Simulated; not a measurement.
# What PBE and r²SCAN cost for NaTa2Cu2P3

The system is a crystal of composition NaTa2Cu2P3. A run at the r²SCAN level (8 atoms, 6×6×8 k mesh) finished in 63 s, on 1 thread of an Arm Neoverse V2. Every run below took under five minutes.

Cell: 8 atoms, space group Cmmm, edges of 7.016, 7.016 and 3.741 Å, angles of 90°, 90° and 137°, 15.69 Å³ per atom. Single points with forces and stress, run with an electronic-structure code. Settings: a 6×6×8 k mesh; no spin polarisation. Each one ran with 1 thread of an Arm Neoverse V2.
- PBE (plane waves to 420 eV with PAW; also bands on a path, DOS, Bader charges and populations): 3.4 min; no gap, pressure 0.0 GPa, largest force 0.001 eV/Å
- r²SCAN (plane waves to 500 eV with PAW): 63 s; no gap, pressure −2.6 GPa, largest force 0.070 eV/Å

No cost ratio is given, since the runs differ in settings.

The r²SCAN run was launched with `dft run input.yaml --threads 1 --pin off --max-ram 2560MiB --backend cpu --events-out ev --progress --plain --runs-dir out`.

Times are wall-clock times, each measured once on a shared host, where other jobs can slow it. The times of the program are those of a development build of December 2026. The results hold for the settings shown, and need not be converged.
